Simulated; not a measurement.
# InSi2H3OF2: results and run times by method

InSi2H3OF2 has 9 atoms, and is taken here as neutral and with spin multiplicity 1. A run at the r²SCAN-D4/def2-SVP level (119 basis functions) needed 1.9 s, on 2 threads of an Intel Xeon Platinum 8375C (Ice Lake). Every run below took under ten seconds.

Neighbour distances include: In–Si 3.11 Å, In–O 2.21 Å, Si–Si 2.27 Å, Si–F 1.62 to 1.70 Å. Single points, computed with an electronic-structure code. Hardware for each run: 2 threads of an Intel Xeon Platinum 8375C (Ice Lake).

| Method | Basis | Energy (hartree) | HOMO–LUMO gap (eV) | Wall time | Notes |
| --- | --- | --- | --- | --- | --- |
| r²SCAN-D4 | def2-SVP (119 functions) | −1045.54345 | 4.51 | 1.9 s | no search from other starts; core potential |
| HF | STO-3G (63 functions) | −6525.81288 | – | 0.64 s |  |

No cost ratio is given, since the runs differ in settings.

The r²SCAN-D4/def2-SVP run was launched with `dft run input.yaml --threads 2 --pin off --max-ram 4350MiB --events-out events.jsonl --progress --plain --runs-dir runs`.

Times are wall-clock times, each measured once on a shared host, where other jobs can slow it. The times of the program are those of a development build of December 2026. Unless noted, its times include a search for a lower state from other starts. Results belong to these settings; their convergence is not shown here.
